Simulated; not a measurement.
# MgTi31O63 at 3 levels of theory: results, times and hardware

The system is a supercell of composition MgTi31O63. A run at the HSE06 level (95 atoms, 1×1×1 k mesh) needed 1.9 min, on 8 threads of an Intel Xeon Platinum 8488C (Sapphire Rapids). Every run below took under five minutes.

Cell: 95 atoms, edges of 11.017, 11.017 and 13.134 Å, angles of 53.4°, 53.4° and 73.2°, 10.76 Å³ per atom. Single points with forces, run with an electronic-structure code. Settings: no spin polarisation. Each run used 8 threads of an Intel Xeon Platinum 8488C (Sapphire Rapids).

| Method | Basis | k mesh | Gap (eV) | Largest force (eV/Å) | Wall time |
| --- | --- | --- | --- | --- | --- |
| PBE | PAW (an earlier set), 420 eV | 1×1×1 shifted | 2.23 | 0.110 | 10 s |
| r²SCAN | PAW (an earlier set), 500 eV | 1×1×1 | 2.48 | 0.201 | 11 s |
| HSE06 | PAW (an earlier set), 420 eV | 1×1×1 | 3.66 | 0.680 | 1.9 min |

No ratio to PBE is drawn for r²SCAN or HSE06, since the runs differ in settings.

The HSE06 run was launched with `dft run input.yaml --threads 8 --pin off --max-ram 19783MiB --backend cpu --events-out ev --progress --plain --runs-dir out`.

Each time is the wall time of a single run on a host shared with other jobs, which makes it rough. The times of the program are those of a development build of December 2026. Gaps lie between the cell's highest filled and lowest empty level on the k mesh. The 1×1×1 mesh is coarse, and a denser one would cost more. The results hold for the settings shown, and need not be converged.
